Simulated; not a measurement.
# Timings for CFISi: HF and r²SCAN

CFISi (SMILES FC(=[Si])I) has 4 atoms, and is taken here as neutral and with spin multiplicity 1. A run at the r²SCAN-D4/def2-SVP level (72 basis functions) finished in 3.9 s, on 1 thread of an Intel Xeon at 2.5 GHz (Skylake/Cascade Lake). Every run below took under ten seconds.

Neighbour distances: C–I 2.16 Å, Si–C 1.78 Å, C–F 1.36 Å. Single points, run with an electronic-structure code. Hardware for each run: 1 thread of an Intel Xeon at 2.5 GHz (Skylake/Cascade Lake).
- r²SCAN-D4 (def2-SVP, 72 functions; no search from other starts; core potential): 3.9 s; energy −724.85757 hartree
- HF (STO-3G, 46 functions): 1.9 s; energy −7271.61386 hartree

No ratio is drawn from the two times, since the runs differ in settings.

The r²SCAN-D4/def2-SVP run was launched with `dft run input.yaml --threads 1 --pin off --max-ram 2610MiB --events-out events.jsonl --progress --plain --runs-dir runs`.

Times are wall-clock times, each measured once on a shared host, where other jobs can slow it. The program was a development build of December 2026, and later builds may differ in speed. Unless noted, its times include a search for a lower state from other starts. The results hold for the settings shown, and need not be converged.
